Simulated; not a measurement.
# How long does MP2 take for C4H6N2O8V?

C4H6N2O8V has 21 atoms, and is taken here with a charge of −1 and with spin multiplicity 1. A run at the MP2/def2-TZVP level (515 basis functions) took 19 s, on one NVIDIA H100 GPU and 2 threads of an AMD EPYC 7R13 (Zen 3), building on an earlier run. Every run below took under a minute.

Neighbour distances include: V–O 1.91 to 1.97 Å, V–N 2.17 Å, V–C 2.84 to 2.85 Å, C–O 1.22 to 1.33 Å. Single points, run with an electronic-structure code. Settings: no search from other starts. Hardware for each run: one NVIDIA H100 GPU and 2 threads of an AMD EPYC 7R13 (Zen 3).

| Method | Basis | Energy (hartree) | Correlation energy (hartree) | HOMO–LUMO gap (eV) | Wall time | Notes |
| --- | --- | --- | --- | --- | --- | --- |
| PBE-D4 | def2-TZVP (515 functions) | −1810.92438 | – | – | 8.0 s | density fitting; started from an earlier run |
| r²SCAN-D4 | def2-TZVP (515 functions) | −1811.58950 | – | 0.18 | 6.0 s | density fitting; started from an earlier run |
| HF | def2-TZVP (515 functions) | −1806.27782 | – | 12.01 | 5.0 s | density fitting; started from an earlier run |
| B3LYP-D4 | 6-31G (165 functions) | −1811.32632 | – | 2.29 | 17 s |  |
| CAM-B3LYP-D4 | def2-TZVP (515 functions) | −1811.77272 | – | 5.87 | 6.5 s | density fitting; started from an earlier run |
| PBE0-D4 | def2-TZVP (515 functions) | −1810.88568 | – | 3.08 | 11 s | density fitting; started from an earlier run |
| PBE-QIDH | def2-TZVP (515 functions) | −1810.57904 | – | – | 9.5 s | 19 frozen orbitals; density fitting; started from an earlier run |
| MP2 | def2-TZVP (515 functions) | −1809.55991 | −3.28158 | – | 19 s | 19 frozen orbitals; started from an earlier run |

No ratio to PBE-D4/def2-TZVP is drawn for the higher levels, because of different settings or a start from an earlier run. The highest filled level lies above zero in at least one run, where the extra charge is then held only by the finite basis.

The MP2/def2-TZVP run was launched with `dft run in.yaml --threads 2 --pin off --events-out ev --progress --plain --max-ram 32768MiB --backend cuda --devices 0, --max-vram 18GiB`.

Each time is the wall time of a single run on a shared host, where other jobs can slow it. Other jobs may have used the GPU too. The times of the program are those of a development build of December 2026. The results hold for the settings shown, and need not be converged.
